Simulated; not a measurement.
# What BLYP and CCSD(T) cost for C2H6AlN

C2H6AlN (SMILES [CH3][AlH][CH]=N) has 10 atoms, and is taken here as neutral and with spin multiplicity 1. A run at the CCSD(T)/def2-TZVPP level (219 basis functions) finished in 62 s, on 2 threads of an Arm Neoverse V2.

Neighbour distances include: Al–C 1.94 to 1.98 Å, C–N 1.28 Å, Al–H 1.59 Å, N–H 1.03 Å. Single points, run with an electronic-structure code. Hardware for each run: 2 threads of an Arm Neoverse V2.

| Method | Basis | Energy (hartree) | Correlation energy (hartree) | HOMO–LUMO gap (eV) | Dipole (D) | Wall time | Notes |
| --- | --- | --- | --- | --- | --- | --- | --- |
| BLYP-D4 | def2-TZVPP (219 functions) | −376.98965 | – | 2.87 | – | 2.1 s |  |
| revPBE-D4 | def2-TZVPP (219 functions) | −376.95505 | – | 2.89 | – | 2.1 s |  |
| B97M-V | def2-TZVPP (219 functions) | −376.96612 | – | 3.44 | – | 11 s |  |
| r²SCAN-D4 | def2-TZVPP (219 functions) | −376.91871 | – | 3.30 | 1.02 | 4.8 s | also forces |
| HSE06-D4 | def2-TZVPP (219 functions) | −376.73804 | – | 4.33 | – | 2.8 s |  |
| LC-ωPBE | def2-TZVPP (219 functions) | −376.85442 | – | 9.98 | – | 2.5 s |  |
| PBE0-D4 | def2-TZVPP (219 functions) | −376.75227 | – | 5.11 | – | 2.6 s |  |
| PBE-QIDH | def2-TZVPP (219 functions) | −376.63741 | – | – | – | 5.5 s | 8 frozen orbitals |
| MP2 | def2-QZVPP (421 functions) | −376.29792 | −0.66005 | – | – | 20 s | 8 frozen orbitals |
| RPA@PBE | def2-TZVPP (219 functions) | −376.63348 | −1.05102 | – | – | 5.5 s | 8 frozen orbitals |
| CCSD(T) | def2-TZVPP (219 functions) | −376.30986 | −0.68544 | – | – | 62 s | 8 frozen orbitals |

With matching settings and hardware, PBE-QIDH/def2-TZVPP took about 2.6 times as long as BLYP-D4/def2-TZVPP, RPA@PBE/def2-TZVPP about 2.6 times and CCSD(T)/def2-TZVPP about 29 times. No ratio to BLYP-D4/def2-TZVPP is drawn for r²SCAN-D4/def2-TZVPP or MP2/def2-QZVPP, since the runs differ in settings.

The CCSD(T)/def2-TZVPP run was launched with `dft run in.yaml --threads 2 --pin off --events-out ev --progress --plain --max-ram 4352MiB`.

Each time is the wall time of a single run on a host shared with other jobs, which makes it rough. The times of the program are those of a development build of December 2026. Unless noted, its times include a search for a lower state from other starts. The results hold for the settings shown, and need not be converged.
